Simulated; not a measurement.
The cost of calculations on CH2ClF3Si

CH2ClF3Si has 8 atoms, and is taken here as neutral and with spin multiplicity 1. A run at the r²SCAN-D4/def2-SVP level (102 basis functions) finished in 1.1 s, on 2 threads of an Intel Xeon 6975P-C (Granite Rapids). Every run below took under ten seconds.

Neighbour distances: Si–Cl 2.04 Å, Si–F 1.64 Å, C–F 1.34 to 1.35 Å, C–H 1.10 Å. No bond of normal length joins CH2F2 and SiClF, which come within 2.56 Å. Single points, run with an electronic-structure code. Each one ran with 2 threads of an Intel Xeon 6975P-C (Granite Rapids).

Method     Basis                     Energy (hartree)  HOMO–LUMO gap (eV)  Wall time  Notes
r²SCAN-D4  def2-SVP (102 functions)  −1087.88611       3.96                1.1 s      no search from other starts
HF         STO-3G (40 functions)     −1072.89426       –                   0.14 s

No ratio is drawn from the two times, since the runs differ in settings.

The r²SCAN-D4/def2-SVP run was launched with:
    dft run input.yaml --threads 2 --pin off --max-ram 4350MiB --events-out events.jsonl --progress --plain --runs-dir runs

Each time is the wall time of a single run on a shared host, where other jobs can slow it. The times of the program are those of a development build of December 2026. Unless noted, its times include a search for a lower state from other starts. Results belong to these settings; their convergence is not shown here.
